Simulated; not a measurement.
Timings for NHSO: HF and r²SCAN

NHSO (SMILES ON=S) has 4 atoms, and is taken here as neutral and with spin multiplicity 1. A run at the r²SCAN-D4/def2-SVP level (51 basis functions) needed 1.3 s, on 1 thread of an Intel Xeon Platinum 8488C (Sapphire Rapids).

Neighbour distances: N–S 1.54 Å, N–O 1.38 Å, O–H 0.97 Å. Single points, run with an electronic-structure code. Each one ran with 1 thread of an Intel Xeon Platinum 8488C (Sapphire Rapids).

Method     Basis                    Energy (hartree)  Wall time  Notes
r²SCAN-D4  def2-SVP (51 functions)  −528.34902        1.3 s      no search from other starts
HF         STO-3G (20 functions)    −521.23228        0.21 s

No cost ratio is given, since the runs differ in settings.

The r²SCAN-D4/def2-SVP run was launched with:
    dft run input.yaml --threads 1 --pin off --max-ram 2610MiB --events-out events.jsonl --progress --plain --runs-dir runs

Times are wall-clock times, each measured once on a host shared with other jobs, which makes it rough. The program was a development build of December 2026, and later builds may differ in speed. Unless noted, its times include a search for a lower state from other starts. The results hold for the settings shown, and need not be converged.
